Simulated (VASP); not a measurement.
# What PBE and r²SCAN cost for In3I2F

The system is a crystal of composition In3I2F. A run at the r²SCAN level (6 atoms, 6×6×8 k mesh) needed 22 min in VASP, with 1 MPI rank on an Intel Xeon.

Cell: 6 atoms, space group P-62m, edges of 7.544, 7.544 and 4.134 Å, angles of 90°, 90° and 120°, 33.96 Å³ per atom. Single points with forces and stress, run with VASP 6.6.1. Settings: a 6×6×8 k mesh; no spin polarisation.
- PBE (plane waves to 600 eV with PAW (F, I, In_d)): 5.1 min with 1 MPI rank on an AMD EPYC (Zen 5); gap 1.07 eV, pressure 0.0 GPa, largest force 0.001 eV/Å
- r²SCAN (plane waves to 660 eV with PAW (F, I, In_d); also fields on a grid): 22 min with 1 MPI rank on an Intel Xeon; gap 1.22 eV, pressure −0.8 GPa, largest force 0.108 eV/Å

No cost ratio is given, since the runs differ in hardware and settings. The time of r²SCAN includes a first step with PBE, which took 5.7 min.

Each step of the r²SCAN run was launched with `mpirun -np 1 vasp_std > vasp.out`.

Each time is the wall time of a single run on a host shared with other jobs, which makes it rough. Gaps are read on the k mesh, which can miss the band edges. Results belong to these settings; their convergence is not shown here.
